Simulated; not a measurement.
GeSiH4Cl: results and run times by method

GeSiH4Cl (SMILES Cl[SiH+][GeH3]) has 7 atoms, and is taken here with a charge of +1 and with spin multiplicity 1. A run at the CCSD(T)/def2-TZVP level (146 basis functions) finished in 16 s, on 1 thread of an Intel Xeon 6975P-C (Granite Rapids).

Neighbour distances: Ge–Si 2.39 Å, Si–Cl 1.95 Å, Ge–H 1.49 Å, Si–H 1.46 Å. Single points, run with an electronic-structure code. Hardware for each run: 1 thread of an Intel Xeon 6975P-C (Granite Rapids).

Method     Basis                    Energy (hartree)  HOMO–LUMO gap (eV)  Wall time  Notes
r²SCAN-D4  def2-SVP (88 functions)  −2828.25870       3.80                1.3 s      no search from other starts
HF         STO-3G (40 functions)    −2794.11842       –                   0.18 s

No ratio is drawn from the two times, since the runs differ in settings.

Another geometry was used too. Neighbour distances: Ge–Si 2.44 Å, Si–Cl 2.00 Å, Ge–H 1.53 Å, Si–H 1.49 Å. Single point, run with an electronic-structure code. Settings: def2-TZVP (146 functions). CCSD(T) (19 frozen orbitals) took 16 s on 1 thread of an Intel Xeon 6975P-C (Granite Rapids). Result: energy −2826.49892 hartree, correlation energy −0.59323 hartree.

The CCSD(T)/def2-TZVP run was launched with:
    dft run input.yaml --threads 1 --pin off --max-ram 2610MiB --events-out events.jsonl --progress --plain --runs-dir runs

Times are wall-clock times, each measured once on a host shared with other jobs, which makes it rough. The times of the program are those of a development build of December 2026. Unless noted, its times include a search for a lower state from other starts. Results belong to these settings; their convergence is not shown here.
